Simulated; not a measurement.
# KBr: results and run times by method

The system is a periodic cell of composition KBr. A run at the r²SCAN level (2 atoms, 6×6×6 k mesh) needed 11 s, on 1 thread of an Arm Neoverse V2, building on an earlier run.

Cell: 2 atoms, edges of 5.269 Å, angles of 59.8°, 51.49 Å³ per atom. Single points with analysis of states, run with an electronic-structure code. Settings: a 6×6×6 k mesh; no spin polarisation; started from an earlier run. Hardware for each run: 1 thread of an Arm Neoverse V2.

| Method | Basis | Gap (eV) | Wall time |
| --- | --- | --- | --- |
| PBE | PAW, 420 eV | 4.23 | 5.4 s |
| r²SCAN | PAW, 500 eV | 4.80 | 11 s |

No cost ratio is given, since the runs differ in settings.

The r²SCAN run was launched with `dft run input.yaml --threads 1 --pin off --max-ram 2048MiB --backend cpu --events-out ev --progress --plain --runs-dir out`.

Each time is the wall time of a single run on a host shared with other jobs, which makes it rough. The program was a development build of December 2026, and later builds may differ in speed. Gaps are read on the k mesh, which can miss the band edges. Results belong to these settings; their convergence is not shown here.
